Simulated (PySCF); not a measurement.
Timings for C4H11As2N: CAM-B3LYP and PBE0

C4H11As2N (SMILES CN=CC([AsH2])C[AsH2]) has 18 atoms, and is taken here as neutral and with spin multiplicity 1. An NMR calculation at the PBE0/pcSseg-1 level (222 basis functions) took 42 s in PySCF, on 1 thread of an Arm Neoverse V2. Every run below took under a minute.

Neighbour distances include: C–As 1.99 to 2.01 Å, C–N 1.27 to 1.43 Å, C–C 1.49 to 1.52 Å, As–H 1.52 to 1.54 Å. NMR calculations, computed with PySCF 2.14.0 (with in-house routines). Settings: pcSseg-1 (222 functions); density fitting. Each one ran with 1 thread of an Arm Neoverse V2.

Method     Mean C shielding (ppm)  Mean H shielding (ppm)  HOMO–LUMO gap (eV)  Wall time  Notes
CAM-B3LYP  112.7                   28.13                   8.94                55 s
PBE0       115.1                   27.92                   6.68                42 s       continuum solvent, chloroform; also field gradients

No cost ratio is given, since the runs differ in settings.

Each time is the wall time of a single run on a host shared with other jobs, which makes it rough. The results hold for the settings shown, and need not be converged.
